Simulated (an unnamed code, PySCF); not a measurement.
# The cost of calculations on C3H6F2SSi

C3H6F2SSi (SMILES C=C(C)S[SiH](F)F) has 13 atoms, and is taken here as neutral and with spin multiplicity 1. A run at the CCSD(T)/def2-SVP level (136 basis functions) finished in 24 s in the unnamed code, on 4 threads of an Arm Neoverse V1.

Neighbour distances include: Si–S 2.11 Å, Si–F 1.61 to 1.62 Å, C–S 1.82 Å, C–C 1.34 to 1.50 Å. Single points, computed with the unnamed code. Each one ran with 4 threads of an Arm Neoverse V1.

| Method | Basis | Energy (hartree) | Correlation energy (hartree) | Wall time | Notes |
| --- | --- | --- | --- | --- | --- |
| MP2 | def2-TZVPP (323 functions) | −1004.03391 | −1.29033 | 9.0 s | 15 frozen orbitals |
| CCSD(T) | def2-SVP (136 functions) | −1003.19345 | −1.08952 | 24 s | 15 frozen orbitals |

No ratio is drawn from the two times, since the runs differ in settings.

Another geometry was used too. Neighbour distances include: Si–S 2.12 Å, Si–F 1.59 to 1.60 Å, C–S 1.79 Å, C–C 1.32 to 1.49 Å. NMR calculation with field gradients and fields on a grid, computed with PySCF 2.14.0 (with in-house routines). Settings: pcSseg-1 (163 functions); density fitting; PBE0. Result: mean C shielding 88.3 ppm, mean H shielding 27.91 ppm, HOMO–LUMO gap 6.71 eV.

Another geometry was used too. Neighbour distances include: Si–S 2.11 Å, Si–F 1.59 to 1.60 Å, C–S 1.81 Å, C–C 1.32 to 1.49 Å. Single point, computed with the unnamed code. Settings: def2-SVP (136 functions); no search from other starts. r²SCAN-D4 took 1.9 s on 4 threads of an Arm Neoverse V1. Result: energy −1004.76081 hartree.

The CCSD(T)/def2-SVP run was launched with `dft run input.yaml --threads 4 --pin off --max-ram 7830MiB --events-out events.jsonl --progress --plain --runs-dir runs`.

Times are wall-clock times, each measured once on a host shared with other jobs, which makes it rough. The times of the unnamed code are those of a development build of December 2026. Unless noted, its times include a search for a lower state from other starts. Results belong to these settings; their convergence is not shown here.
